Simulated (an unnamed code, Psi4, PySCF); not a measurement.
# C2H4N at 11 levels of theory: results, times and hardware

C2H4N (SMILES CC#[NH+]) has 7 atoms, and is taken here with a charge of +1 and with spin multiplicity 1. A run at the CCSD/pcSseg-1 level (71 basis functions) finished in 6.6 s in Psi4, on 1 thread of an Intel Xeon 6975P-C (Granite Rapids).

Neighbour distances: C–N 1.15 Å, C–C 1.39 Å, N–H 1.00 Å, C–H 1.10 Å. Single points, computed with Psi4 1.11.

| Method | Basis | Energy (hartree) | Correlation energy (hartree) | HOMO–LUMO gap (eV) | Wall time | Hardware | Notes |
| --- | --- | --- | --- | --- | --- | --- | --- |
| PBE | pcseg-2 (146 functions) | −132.94551 | – | 7.78 | 59 s | 1 thread, Intel Xeon 6975P-C (Granite Rapids) | also forces |
| B3LYP | 6-31G* (53 functions) | −133.06210 | – | 9.94 | 6.9 s | 1 thread, Intel Xeon 6975P-C (Granite Rapids) | Cartesian functions; also forces |
| PBE0 | def2-SVP (62 functions) | −132.80449 | – | 10.46 | 14 s | 1 thread, AMD EPYC 7R13 (Zen 3) | also forces |
| DSD-PBEP86 | def2-TZVP (117 functions) | −132.86928 | – | – | 41 s | 1 thread, AMD EPYC 7R43 (Zen 3) | 3 frozen orbitals; density fitting for correlation |
| MP2 | cc-pwCVDZ (74 functions) | −132.67304 | −0.42700 | – | 5.1 s | 1 thread, AMD EPYC 7R13 (Zen 3) | 3 frozen orbitals; fitted SCF |
| CCSD | pcSseg-1 (71 functions) | −132.66750 | −0.45793 | – | 6.6 s | 1 thread, Intel Xeon 6975P-C (Granite Rapids) | 3 frozen orbitals |

No ratio to PBE/pcseg-2 is drawn for the higher levels, since the runs differ in hardware or settings.

Another geometry was used too. Neighbour distances: C–N 1.09 Å, C–C 1.39 Å, N–H 1.00 Å, C–H 1.10 Å. The geometry need not be a minimum. Single points, computed with the unnamed code. Settings: def2-SVP (62 functions). Each run used 1 thread of an Intel Xeon 6975P-C (Granite Rapids).

| Method | Energy (hartree) | Correlation energy (hartree) | Notes |
| --- | --- | --- | --- |
| HF | −132.13295 | – |  |
| MP2 | −132.54353 | −0.41056 | 3 frozen orbitals |
| RPA@PBE | −132.76875 | −0.65785 | 3 frozen orbitals |

No ratio to HF is drawn for MP2 or RPA@PBE, because of a very short run.

Another geometry was used too. Neighbour distances: C–N 1.15 Å, C–C 1.43 Å, N–H 1.02 Å, C–H 1.10 Å. Single points, computed with PySCF 2.14.0 (with in-house routines). Settings: def2-TZVP (117 functions); density fitting. Each one ran with 1 thread of an AMD EPYC 7B13 (Zen 3).

| Method | Energy (hartree) | HOMO–LUMO gap (eV) |
| --- | --- | --- |
| PBE-D3(BJ) | −132.94803 | 7.84 |
| r²SCAN-D3(BJ) | −133.03452 | 8.46 |
| B3LYP-D3(BJ) | −133.12472 | 9.92 |

No ratio to PBE-D3(BJ) is drawn for r²SCAN-D3(BJ) or B3LYP-D3(BJ), because of different settings or a very short run.

The CCSD/pcSseg-1 run was launched with `psi4 -i input.in -o input.out -n 1`.

Times are wall-clock times, each measured once on a host shared with other jobs, which makes it rough. Results belong to these settings; their convergence is not shown here.
